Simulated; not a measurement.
# Timings for ZrZn15O16: PBE, HSE06 and more

The system is a supercell of composition ZrZn15O16. A run at the HSE06 level (32 atoms, 1×1×1 shifted k mesh) took 81 s, on 8 threads of an Intel Xeon at 2.5 GHz (Skylake/Cascade Lake), building on an earlier run. Every run below took under five minutes.

Cell: 32 atoms, edges of 6.560, 6.560 and 10.588 Å, angles of 90°, 90° and 120°, 12.33 Å³ per atom. Single points with forces, computed with an electronic-structure code. Settings: a 1×1×1 shifted k mesh; no spin polarisation. Each run used 8 threads of an Intel Xeon at 2.5 GHz (Skylake/Cascade Lake).

| Method | Basis | Gap (eV) | Largest force (eV/Å) | Wall time | Notes |
| --- | --- | --- | --- | --- | --- |
| PBE | PAW (an earlier set), 550 eV | 0.86 | 0.009 | 9.0 s |  |
| r²SCAN | PAW (an earlier set), 500 eV | 0.89 | 0.084 | 16 s |  |
| HSE06 | PAW (an earlier set), 420 eV | 1.24 | 0.285 | 81 s | started from an earlier run; also populations and analysis of states |

No ratio to PBE is drawn for r²SCAN or HSE06, since the runs differ in settings. At one k point in this cell, the results of HSE06 may be off.

The HSE06 run was launched with `dft run input.yaml --threads 8 --pin off --max-ram 19783MiB --backend cpu --events-out ev --progress --plain --runs-dir out`.

Each time is the wall time of a single run on a shared host, where other jobs can slow it. The times of the program are those of a development build of December 2026. Gaps lie between the cell's highest filled and lowest empty level on the k mesh. The 1×1×1 mesh is coarse, and a denser one would cost more. Results belong to these settings; their convergence is not shown here.
